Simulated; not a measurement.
# Timings for Cd48S47: r²SCAN and HSE06

The system is a supercell of composition Cd48S47 with a charge of +2 per cell. A run at the HSE06 level (95 atoms, 1×1×1 shifted k mesh) needed 59 s, on one NVIDIA H100 GPU and 4 threads of an AMD EPYC 7R13 (Zen 3). Every run below took under five minutes.

Cell: 95 atoms, edges of 14.424, 14.424 and 13.535 Å, angles of 90°, 90° and 120°, 25.67 Å³ per atom. Single points with forces, run with an electronic-structure code. Settings: a 1×1×1 shifted k mesh; no spin polarisation. Each one ran with one NVIDIA H100 GPU and 4 threads of an AMD EPYC 7R13 (Zen 3).

| Method | Basis | Gap (eV) | Largest force (eV/Å) | Wall time |
| --- | --- | --- | --- | --- |
| r²SCAN | PAW (an earlier set), 500 eV | 2.52 | 0.079 | 14 s |
| HSE06 | PAW (an earlier set), 420 eV | 3.12 | 0.069 | 59 s |

No cost ratio is given, since the runs differ in settings.

Each time is the wall time of a single run on a host shared with other jobs, which makes it rough. Other jobs may have used the GPU too. The program was a development build of December 2026, and later builds may differ in speed. Gaps lie between the cell's highest filled and lowest empty level on the k mesh. Results belong to these settings; their convergence is not shown here.
